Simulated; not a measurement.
# The cost of calculations on C3H5NSe

C3H5NSe (SMILES [SeH]C1CC=N1) has 10 atoms, and is taken here as neutral and with spin multiplicity 1. A run at the CCSD(T)/def2-TZVPP level (242 basis functions) needed 4.2 min, on 4 threads of an Arm Neoverse V1.

Neighbour distances include: C–Se 1.95 Å, C–N 1.28 to 1.48 Å, C–C 1.50 to 1.55 Å, Se–H 1.47 Å. Single points, run with an electronic-structure code. Hardware for each run: 4 threads of an Arm Neoverse V1.

| Method | Basis | Energy (hartree) | Correlation energy (hartree) | HOMO–LUMO gap (eV) | Dipole (D) | Wall time | Notes |
| --- | --- | --- | --- | --- | --- | --- | --- |
| PBE-D4 | def2-TZVPP (242 functions) | −2573.06373 | – | 3.87 | 2.19 | 3.1 s | also forces |
| r²SCAN-D4 | def2-TZVPP (242 functions) | −2573.52035 | – | 4.31 | 2.28 | 6.5 s | also forces |
| B3LYP-D4 | def2-TZVPP (242 functions) | −2573.68294 | – | 5.63 | 2.27 | 6.0 s | also forces |
| PBE0-D4 | def2-TZVPP (242 functions) | −2573.15198 | – | 6.11 | – | 3.6 s |  |
| ωB97X-V | def2-TZVPP (242 functions) | −2573.36305 | – | 10.76 | – | 9.5 s |  |
| B2PLYP | def2-TZVPP (242 functions) | −2573.10392 | – | – | – | 7.5 s | 13 frozen orbitals |
| MP2 | def2-QZVPP (467 functions) | −2572.16768 | −1.30922 | – | – | 37 s | 13 frozen orbitals |
| CCSD(T) | def2-TZVPP (242 functions) | −2571.83743 | −1.03397 | – | – | 4.2 min | 13 frozen orbitals |

On like hardware and at like settings, r²SCAN-D4/def2-TZVPP took about 2.1 times as long as PBE-D4/def2-TZVPP, and B3LYP-D4/def2-TZVPP about 2.0 times. No ratio to PBE-D4/def2-TZVPP is drawn for the other higher levels, since the runs differ in settings.

The CCSD(T)/def2-TZVPP run was launched with `dft run in.yaml --threads 4 --pin off --events-out ev --progress --plain --max-ram 10444MiB`.

Each time is the wall time of a single run on a shared host, where other jobs can slow it. The times of the program are those of a development build of December 2026. Unless noted, its times include a search for a lower state from other starts. The results hold for the settings shown, and need not be converged.
